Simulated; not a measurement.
# The cost of calculations on Li3H3

Li3H3 has 6 atoms, and is taken here as neutral and with spin multiplicity 1. A run at the CCSD(T)/def2-TZVPP level (99 basis functions) finished in 1.9 s, on 4 threads of an Arm Neoverse N1, building on an earlier run.

Neighbour distances: Li–Li 2.52 to 3.11 Å, Li–H 1.72 Å, H–H 0.75 Å. No bond of normal length joins Li3H and H2, which come within 2.02 Å. Single points, run with an electronic-structure code. Settings: no search from other starts; started from an earlier run. Each run used 4 threads of an Arm Neoverse N1.
- PBE-D4 (def2-TZVP, 60 functions; also forces): 0.55 s; energy −24.22824 hartree, HOMO–LUMO gap 1.51 eV, dipole 0.31 D
- r²SCAN-D4 (def2-TZVP, 60 functions): 1.1 s; energy −24.28337 hartree, HOMO–LUMO gap 1.74 eV
- PBE0-D4 (def2-TZVP, 60 functions): 0.45 s; energy −24.24446 hartree, HOMO–LUMO gap 2.61 eV
- r²SCAN0-D4 (def2-TZVP, 60 functions): 1.1 s; energy −24.28203 hartree, HOMO–LUMO gap 2.72 eV
- ωB97M-V (def2-TZVP, 60 functions): 1.9 s; energy −24.25670 hartree, HOMO–LUMO gap 4.97 eV
- CCSD(T) (def2-TZVPP, 99 functions; no frozen orbitals): 1.9 s; energy −24.25946 hartree, correlation energy −0.21834 hartree

No ratio to PBE-D4/def2-TZVP is drawn for the higher levels, since the runs differ in settings.

The CCSD(T)/def2-TZVPP run was launched with `dft run in.yaml --threads 4 --pin off --events-out ev --progress --plain --max-ram 3916MiB`.

Times are wall-clock times, each measured once on a shared host, where other jobs can slow it. The program was a development build of December 2026, and later builds may differ in speed. Results belong to these settings; their convergence is not shown here.
